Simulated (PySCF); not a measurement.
# What revPBE and PBE0 cost for C10H12O

C10H12O (SMILES C#CC1CC2(CCC2)C1C=O) has 23 atoms, and is taken here as neutral and with spin multiplicity 1. An NMR calculation at the PBE0/pcSseg-1 level (247 basis functions) took 4.1 min in PySCF, on 1 thread of an Intel Xeon at 2.5 GHz. Every run below took under five minutes.

Neighbour distances: C–O 1.20 Å, C–C 1.20 to 1.55 Å, C–H 1.05 to 1.11 Å. NMR calculations, run with PySCF 2.14.0 (with in-house routines). Settings: pcSseg-1 (247 functions); density fitting. Hardware for each run: 1 thread of an Intel Xeon at 2.5 GHz.
- revPBE (continuum solvent, acetonitrile): 2.4 min; mean C shielding 119.7 ppm, mean H shielding 28.69 ppm, HOMO–LUMO gap 3.91 eV
- PBE0 (also field gradients and fields on a grid): 4.1 min; mean C shielding 124.6 ppm, mean H shielding 28.79 ppm, HOMO–LUMO gap 6.45 eV

No cost ratio is given, since the runs differ in settings.

Times are wall-clock times, each measured once on a shared host, where other jobs can slow it. Results belong to these settings; their convergence is not shown here.
